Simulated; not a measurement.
# What PBE and CCSD(T) cost for SiH3ClF2

SiH3ClF2 has 7 atoms, and is taken here as neutral and with spin multiplicity 1. A run at the CCSD(T)/def2-TZVPP level (188 basis functions) took 37 s, on 4 threads of an Arm Neoverse V2. Every run below took under a minute.

Neighbour distances: Si–F 1.59 to 1.60 Å, Cl–H 1.28 Å, Si–H 1.47 Å. No bond of normal length joins SiH2F2 and HCl, which come within 2.33 Å. The geometry need not be a minimum. Single points, run with an electronic-structure code. Hardware for each run: 4 threads of an Arm Neoverse V2.

| Method | Basis | Energy (hartree) | Correlation energy (hartree) | HOMO–LUMO gap (eV) | Wall time | Notes |
| --- | --- | --- | --- | --- | --- | --- |
| BLYP-D4 | def2-TZVPP (188 functions) | −951.41414 | – | – | 1.1 s |  |
| PBE-D4 | def2-TZVPP (188 functions) | −950.89538 | – | – | 1.1 s |  |
| B97M-V | def2-TZVPP (188 functions) | −951.16257 | – | – | 4.9 s |  |
| r²SCAN-D4 | def2-TZVPP (188 functions) | −951.29080 | – | – | 2.5 s |  |
| HF | STO-3G (31 functions) | −938.00633 | – | – | 0.10 s |  |
| B3LYP-D4 | def2-TZVPP (188 functions) | −951.47825 | – | – | 1.6 s |  |
| PBE0-D4 | def2-TZVPP (188 functions) | −950.96345 | – | 9.70 | 1.6 s |  |
| ωB97M-V | def2-TZVPP (188 functions) | −951.33185 | – | – | 4.8 s |  |
| B2PLYP | def2-TZVPP (188 functions) | −951.07816 | – | – | 2.5 s | 12 frozen orbitals |
| MP2 | def2-QZVPP (344 functions) | −950.25587 | −0.90893 | – | 8.0 s | 12 frozen orbitals |
| RPA@PBE | def2-TZVPP (188 functions) | −950.58050 | −1.31970 | – | 2.5 s | 12 frozen orbitals |
| CCSD(T) | def2-TZVPP (188 functions) | −950.20381 | −0.88934 | – | 37 s | 12 frozen orbitals |

At the same numerical settings on the same kind of machine, B2PLYP/def2-TZVPP took about 2.4 times as long as PBE-D4/def2-TZVPP, RPA@PBE/def2-TZVPP about 2.4 times and CCSD(T)/def2-TZVPP about 35 times. No ratio to PBE-D4/def2-TZVPP is drawn for MP2/def2-QZVPP, since the runs differ in settings.

The CCSD(T)/def2-TZVPP run was launched with `dft run in.yaml --threads 4 --pin off --events-out ev --progress --plain --max-ram 9574MiB`.

Times are wall-clock times, each measured once on a shared host, where other jobs can slow it. The program was a development build of December 2026, and later builds may differ in speed. Unless noted, its times include a search for a lower state from other starts. Results belong to these settings; their convergence is not shown here.
